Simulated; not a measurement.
# Timings for CH5BSi: PBE and PBE0

CH5BSi has 8 atoms, and is taken here as neutral and with spin multiplicity 1. A geometry optimisation at the PBE0-D4/def2-TZVP level (129 basis functions) took 50 s, on 2 threads of an Arm Neoverse V1. Every run below took under a minute.

Neighbour distances at the start include: B–Si 1.91 Å, B–C 1.48 Å, Si–H 1.51 Å, C–H 1.11 Å. Geometry optimisation, run with an electronic-structure code. Settings: def2-TZVP (129 functions). PBE0-D4 took 50 s on 2 threads of an Arm Neoverse V1. Result: energy −355.20042 hartree, dipole 0.92 D.

Neighbour distances at the start include: B–Si 1.97 Å, B–C 1.72 Å, Si–H 1.42 Å, C–H 1.08 to 1.09 Å. Geometry optimisation, run with an electronic-structure code. Settings: def2-SVP (71 functions). PBE-D4 took 9.5 s on 2 threads of an Arm Neoverse V1. Result: energy −354.97494 hartree, dipole 1.65 D.

The PBE0-D4/def2-TZVP run was launched with `dft run in.yaml --threads 2 --pin off --events-out ev --progress --plain --max-ram 4352MiB`.

Each time is the wall time of a single run on a host shared with other jobs, which makes it rough. The program was a development build of December 2026, and later builds may differ in speed. Unless noted, its times include a search for a lower state from other starts. Results belong to these settings; their convergence is not shown here.
